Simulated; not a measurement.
# C4H9AuN2: results and run times by method

C4H9AuN2 (SMILES CC#[N+][Au-][N](C)C) has 16 atoms, and is taken here as neutral and with spin multiplicity 1. A run at the CCSD(T)/def2-TZVPP level (368 basis functions) finished in 27 s, on one NVIDIA H100 GPU and 2 threads of an AMD EPYC 7R13 (Zen 3). Every run below took under a minute.

Neighbour distances: Au–N 1.96 to 1.97 Å, C–N 1.15 to 1.44 Å, C–C 1.44 Å, C–H 1.09 to 1.11 Å. Single points, computed with an electronic-structure code. Settings: core potential. Each run used one NVIDIA H100 GPU and 2 threads of an AMD EPYC 7R13 (Zen 3).

| Method | Basis | Energy (hartree) | Correlation energy (hartree) | HOMO–LUMO gap (eV) | Dipole (D) | Wall time | Notes |
| --- | --- | --- | --- | --- | --- | --- | --- |
| BLYP-D4 | def2-TZVPP (368 functions) | −403.07769 | – | 2.16 | – | 3.4 s |  |
| revPBE-D4 | def2-TZVPP (368 functions) | −403.22265 | – | 2.17 | – | 3.4 s |  |
| B97M-V | def2-TZVPP (368 functions) | −403.14333 | – | 2.53 | – | 6.0 s |  |
| r²SCAN-D4 | def2-TZVPP (368 functions) | −403.07972 | – | 2.48 | 7.62 | 3.9 s | also forces |
| HSE06-D4 | def2-TZVPP (368 functions) | −402.83794 | – | 3.26 | – | 3.4 s |  |
| PBE0-D4 | def2-TZVPP (368 functions) | −402.85403 | – | 4.01 | – | 3.5 s |  |
| ωB97X-V | def2-TZVPP (368 functions) | −403.05236 | – | 8.19 | – | 6.0 s |  |
| B2PLYP | def2-TZVPP (368 functions) | −402.80629 | – | – | – | 4.4 s | 6 frozen orbitals |
| MP2 | def2-QZVPP (700 functions) | −402.37511 | −1.88992 | – | – | 7.5 s | 6 frozen orbitals |
| RPA@PBE | def2-TZVPP (368 functions) | −402.96783 | −2.59029 | – | – | 7.5 s | 6 frozen orbitals |
| CCSD(T) | def2-TZVPP (368 functions) | −402.27084 | −1.79879 | – | – | 27 s | 6 frozen orbitals |

No ratio to BLYP-D4/def2-TZVPP is drawn for the higher levels, because of different settings or a GPU on a shared host.

The CCSD(T)/def2-TZVPP run was launched with `dft run in.yaml --threads 2 --pin off --events-out ev --progress --plain --max-ram 32768MiB --backend cuda --devices 0, --max-vram 18GiB`.

Each time is the wall time of a single run on a host shared with other jobs, which makes it rough. Other jobs may have used the GPU too. The program was a development build of December 2026, and later builds may differ in speed. Unless noted, its times include a search for a lower state from other starts. The results hold for the settings shown, and need not be converged.
